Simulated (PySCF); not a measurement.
# Timings for C3N3Nd: TPSS and r²SCAN

C3N3Nd has 7 atoms, and is taken here with a charge of −1 and with spin multiplicity 1. A run at the r²SCAN level (115 basis functions) needed 8.4 s in PySCF, on 2 threads of an Arm Neoverse V2, building on an earlier run.

Neighbour distances: Nd–N 2.51 Å, C–N 1.18 Å. Single points with forces, computed with PySCF 2.14.0. Settings: Nd lcecp-0-SVP with ECP50, N def2-SVP, C def2-SVP (115 functions); density fitting; 4 f electrons in the core, outside the multiplicity; started from an earlier run. Each one ran with 2 threads of an Arm Neoverse V2.

| Method | Energy (hartree) | HOMO–LUMO gap (eV) | Wall time |
| --- | --- | --- | --- |
| TPSS | −306.30100 | 4.05 | 8.5 s |
| r²SCAN | −306.09401 | 4.63 | 8.4 s |

No ratio is drawn from the two times, because of a start from an earlier run.

The r²SCAN run was launched with `OMP_NUM_THREADS=2 python run.py`.

Times are wall-clock times, each measured once on a shared host, where other jobs can slow it. The results hold for the settings shown, and need not be converged.
